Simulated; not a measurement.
# Timings for CH7AlN: PBE, CCSD(T) and more

CH7AlN has 10 atoms, and is taken here with a charge of +1 and with spin multiplicity 1. A run at the CCSD(T)/def2-TZVPP level (202 basis functions) needed 37 s, on 2 threads of an Arm Neoverse V2.

Neighbour distances include: Al–N 1.97 Å, C–N 1.50 Å, Al–H 1.56 Å, N–H 1.02 Å. Single points, run with an electronic-structure code. Settings: def2-TZVPP (202 functions). Each run used 2 threads of an Arm Neoverse V2.

| Method | Energy (hartree) | Correlation energy (hartree) | HOMO–LUMO gap (eV) | Wall time | Notes |
| --- | --- | --- | --- | --- | --- |
| PBE-D4 | −339.03583 | – | – | 1.9 s |  |
| r²SCAN-D4 | −339.21718 | – | – | 3.4 s |  |
| B3LYP-D4 | −339.34516 | – | – | 2.2 s |  |
| PBE0-D4 | −339.07552 | – | 7.40 | 2.0 s |  |
| ωB97M-V | −339.22914 | – | – | 8.0 s |  |
| CCSD(T) | −338.67325 | −0.52495 | – | 37 s | 7 frozen orbitals |

On like hardware and at like settings, r²SCAN-D4 took about 1.8 times as long as PBE-D4, ωB97M-V about 4.2 times and CCSD(T) about 19 times.

The CCSD(T) run was launched with `dft run in.yaml --threads 2 --pin off --events-out ev --progress --plain --max-ram 4352MiB`.

Each time is the wall time of a single run on a shared host, where other jobs can slow it. The program was a development build of December 2026, and later builds may differ in speed. Unless noted, its times include a search for a lower state from other starts. The results hold for the settings shown, and need not be converged.
